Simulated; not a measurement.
How long does r²SCAN take for C4H6MgO2?

C4H6MgO2 has 13 atoms, and is taken here as neutral and with spin multiplicity 3, which need not be its ground state. A run at the r²SCAN-D4/def2-SVP level (132 basis functions) took 2.4 s, on 2 threads of an AMD EPYC 9R45 (Zen 5). Every run below took under ten seconds.

Neighbour distances include: Mg–O 1.88 Å, Mg–C 2.12 to 2.18 Å, C–O 1.27 to 1.47 Å, C–C 1.35 Å. Single points, run with an electronic-structure code. Settings: unrestricted. Each run used 2 threads of an AMD EPYC 9R45 (Zen 5).

Method     Basis                     Energy (hartree)  Wall time  Notes
r²SCAN-D4  def2-SVP (132 functions)  −505.85529        2.4 s      no search from other starts
HF         STO-3G (45 functions)     −497.76144        0.38 s

No ratio is drawn from the two times, since the runs differ in settings.

The r²SCAN-D4/def2-SVP run was launched with:
    dft run input.yaml --threads 2 --pin off --max-ram 6090MiB --events-out events.jsonl --progress --plain --runs-dir runs

Each time is the wall time of a single run on a shared host, where other jobs can slow it. The times of the program are those of a development build of December 2026. Unless noted, its times include a search for a lower state from other starts. The results hold for the settings shown, and need not be converged.
